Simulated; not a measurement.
B17N17Br: results and run times by method

The system is a supercell of composition B17N17Br with a charge of −1 per cell. A run at the HSE06 level (35 atoms, 1×1×1 shifted k mesh) finished in 5.1 s, on 8 threads of an AMD EPYC 9R45 (Zen 5), building on an earlier run.

Cell: 35 atoms, edges of 7.465, 7.465 and 6.495 Å, angles of 90°, 90° and 120°, 8.96 Å³ per atom. Single points with forces, computed with an electronic-structure code. Settings: a 1×1×1 shifted k mesh; no spin polarisation. Hardware for each run: 8 threads of an AMD EPYC 9R45 (Zen 5).

Method  Basis                         Gap (eV)  Largest force (eV/Å)  Wall time  Notes
PBE     PAW (an earlier set), 550 eV  2.86      0.008                 1.1 s
r²SCAN  PAW (an earlier set), 500 eV  3.32      0.345                 1.5 s
HSE06   PAW (an earlier set), 420 eV  4.26      0.396                 5.1 s      started from an earlier run; also populations and analysis of states

No ratio to PBE is drawn for r²SCAN or HSE06, since the runs differ in settings.

The HSE06 run was launched with:
    dft run input.yaml --threads 8 --pin off --max-ram 18841MiB --backend cpu --events-out ev --progress --plain --runs-dir out

Each time is the wall time of a single run on a shared host, where other jobs can slow it. The times of the program are those of a development build of December 2026. Gaps lie between the cell's highest filled and lowest empty level on the k mesh. The 1×1×1 mesh is coarse, and a denser one would cost more. Results belong to these settings; their convergence is not shown here.
